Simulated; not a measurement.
How long does CCSD(T) take for CH6GeOTe?

CH6GeOTe (SMILES [CH3][GeH]([OH])[TeH]) has 10 atoms, and is taken here as neutral and with spin multiplicity 1. A run at the CCSD(T)/def2-TZVPP level (244 basis functions) finished in 6.3 min, on 4 threads of an Arm Neoverse V1. Every run below took under ten minutes.

Neighbour distances include: Ge–Te 2.56 Å, Ge–O 1.78 Å, Ge–C 1.94 Å, Te–H 1.66 Å. Single points, computed with an electronic-structure code. Settings: core potential. Each run used 4 threads of an Arm Neoverse V1.

Method     Basis                       Energy (hartree)  Correlation energy (hartree)  HOMO–LUMO gap (eV)  Dipole (D)  Wall time  Notes
PBE-D4     def2-TZVPP (244 functions)  −2461.61878       –                             4.02                0.58        3.1 s      also forces
r²SCAN-D4  def2-TZVPP (244 functions)  −2462.11185       –                             4.48                0.61        7.0 s      also forces
PBE0-D4    def2-TZVPP (244 functions)  −2461.70009       –                             5.87                –           4.3 s
ωB97M-V    def2-TZVPP (244 functions)  −2461.87471       –                             9.75                0.65        16 s       also forces
ωB97X-V    def2-TZVPP (244 functions)  −2461.83238       –                             10.05               –           11 s
B2PLYP     def2-TZVPP (244 functions)  −2461.44107       –                             –                   –           8.0 s      15 frozen orbitals
MP2        def2-QZVPP (465 functions)  −2460.35353       −1.60280                      –                   –           30 s       15 frozen orbitals
CCSD(T)    def2-TZVPP (244 functions)  −2459.88409       −1.18276                      –                   –           6.3 min    15 frozen orbitals

At the same numerical settings on the same kind of machine, r²SCAN-D4/def2-TZVPP took about 2.3 times as long as PBE-D4/def2-TZVPP, and ωB97M-V/def2-TZVPP about 5.1 times. No ratio to PBE-D4/def2-TZVPP is drawn for the other higher levels, since the runs differ in settings.

The CCSD(T)/def2-TZVPP run was launched with:
    dft run in.yaml --threads 4 --pin off --events-out ev --progress --plain --max-ram 10444MiB

Times are wall-clock times, each measured once on a host shared with other jobs, which makes it rough. The times of the program are those of a development build of December 2026. Unless noted, its times include a search for a lower state from other starts. Results belong to these settings; their convergence is not shown here.
